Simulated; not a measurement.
# C12H14In2 at 5 levels of theory: results, times and hardware

C12H14In2 has 28 atoms, and is taken here as neutral and with spin multiplicity 1. A run at the MP2/def2-SVP level (290 basis functions) finished in 25 s, on 4 threads of an Arm Neoverse V1, building on an earlier run. Every run below took under a minute.

Neighbour distances include: In–In 3.35 Å, In–C 2.23 to 2.72 Å, C–C 1.40 to 1.42 Å, In–H 1.74 Å. Single points, computed with an electronic-structure code. Settings: no search from other starts. Each run used 4 threads of an Arm Neoverse V1.
- PBE-D4 (def2-SVP, 290 functions; core potential; started from an earlier run): 7.5 s; energy −844.99308 hartree, HOMO–LUMO gap 3.71 eV
- r²SCAN-D4 (def2-SVP, 290 functions; core potential; started from an earlier run; also forces): 17 s; energy −845.44113 hartree, HOMO–LUMO gap 4.08 eV, dipole 1.20 D
- HF (STO-3G, 128 functions): 3.3 s; energy −11822.72274 hartree, HOMO–LUMO gap 12.24 eV
- PBE0-D4 (def2-SVP, 290 functions; core potential; started from an earlier run): 16 s; energy −845.04484 hartree, HOMO–LUMO gap 5.65 eV
- MP2 (def2-SVP, 290 functions; 20 frozen orbitals; core potential; started from an earlier run): 25 s; energy −842.34898 hartree, correlation energy −1.77697 hartree

No ratio to PBE-D4/def2-SVP is drawn for r²SCAN-D4/def2-SVP, PBE0-D4/def2-SVP or MP2/def2-SVP, because of different settings or a start from an earlier run.

The MP2/def2-SVP run was launched with `dft run in.yaml --threads 4 --pin off --events-out ev --progress --plain --max-ram 6963MiB`.

Each time is the wall time of a single run on a shared host, where other jobs can slow it. The program was a development build of December 2026, and later builds may differ in speed. The results hold for the settings shown, and need not be converged.
